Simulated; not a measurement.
# What PBE and r²SCAN cost for TiReN3

The system is a crystal of composition TiReN3. A run at the r²SCAN level (10 atoms, 6×6×6 k mesh) needed 2.0 min, on 2 threads of an Arm Neoverse N1.

Cell: 10 atoms, space group R3c, edges of 5.104, 5.104 and 5.575 Å, angles of 62.8°, 62.8° and 60°, 10.68 Å³ per atom. Single points with forces, stress, Bader charges and fields on a grid, computed with an electronic-structure code. Settings: plane waves to 500 eV with PAW; a 6×6×6 k mesh; no spin polarisation. Hardware for each run: 2 threads of an Arm Neoverse N1.

| Method | Gap (eV) | Pressure (GPa) | Largest force (eV/Å) | Wall time |
| --- | --- | --- | --- | --- |
| PBE | none | −2.6 | 0.124 | 2.2 min |
| r²SCAN | none | −7.3 | 0.241 | 2.0 min |

No cost ratio is given, since the runs differ in settings.

The r²SCAN run was launched with `dft run input.yaml --threads 2 --pin off --max-ram 4096MiB --backend cpu --events-out ev --progress --plain --runs-dir out`.

Each time is the wall time of a single run on a shared host, where other jobs can slow it. The program was a development build of December 2026, and later builds may differ in speed. The results hold for the settings shown, and need not be converged.
